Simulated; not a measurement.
How long does r²SCAN take for C2H2FS?

C2H2FS (SMILES F[S+]1C=C1) has 6 atoms, and is taken here with a charge of +1 and with spin multiplicity 1. A run at the r²SCAN-D4/def2-SVP level (70 basis functions) took 3.0 s, on 1 thread of an AMD EPYC (Zen 3).

Neighbour distances: S–F 1.61 Å, C–S 1.78 Å, C–C 1.30 Å, C–H 1.07 Å. Single points, run with an electronic-structure code. Hardware for each run: 1 thread of an AMD EPYC (Zen 3).

Method     Basis                    Energy (hartree)  Wall time  Notes
r²SCAN-D4  def2-SVP (70 functions)  −574.66192        3.0 s      no search from other starts
HF         STO-3G (26 functions)    −566.81700        0.46 s

No ratio is drawn from the two times, since the runs differ in settings.

The r²SCAN-D4/def2-SVP run was launched with:
    dft run input.yaml --threads 1 --pin off --max-ram 2610MiB --events-out events.jsonl --progress --plain --runs-dir runs

Times are wall-clock times, each measured once on a shared host, where other jobs can slow it. The program was a development build of December 2026, and later builds may differ in speed. Unless noted, its times include a search for a lower state from other starts. Results belong to these settings; their convergence is not shown here.
